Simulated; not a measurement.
# GeSiH3Br at 2 levels of theory: results, times and hardware

GeSiH3Br (SMILES [SiH2]=[GeH][Br]) has 6 atoms, and is taken here as neutral and with spin multiplicity 1. A run at the r²SCAN-D4/def2-SVP level (97 basis functions) finished in 1.6 s, on 2 threads of an Intel Xeon Platinum 8259CL (Cascade Lake). Every run below took under ten seconds.

Neighbour distances: Ge–Br 2.42 Å, Ge–Si 2.47 Å, Ge–H 1.69 Å, Si–H 1.48 Å. Single points, computed with an electronic-structure code. Each one ran with 2 threads of an Intel Xeon Platinum 8259CL (Cascade Lake).
- r²SCAN-D4 (def2-SVP, 97 functions; no search from other starts): 1.6 s; energy −4941.71539 hartree, HOMO–LUMO gap 1.61 eV
- HF (STO-3G, 48 functions): 0.38 s; energy −4883.69609 hartree

No cost ratio is given, since the runs differ in settings.

The r²SCAN-D4/def2-SVP run was launched with `dft run input.yaml --threads 2 --pin off --max-ram 4350MiB --events-out events.jsonl --progress --plain --runs-dir runs`.

Times are wall-clock times, each measured once on a host shared with other jobs, which makes it rough. The times of the program are those of a development build of December 2026. Unless noted, its times include a search for a lower state from other starts. The results hold for the settings shown, and need not be converged.
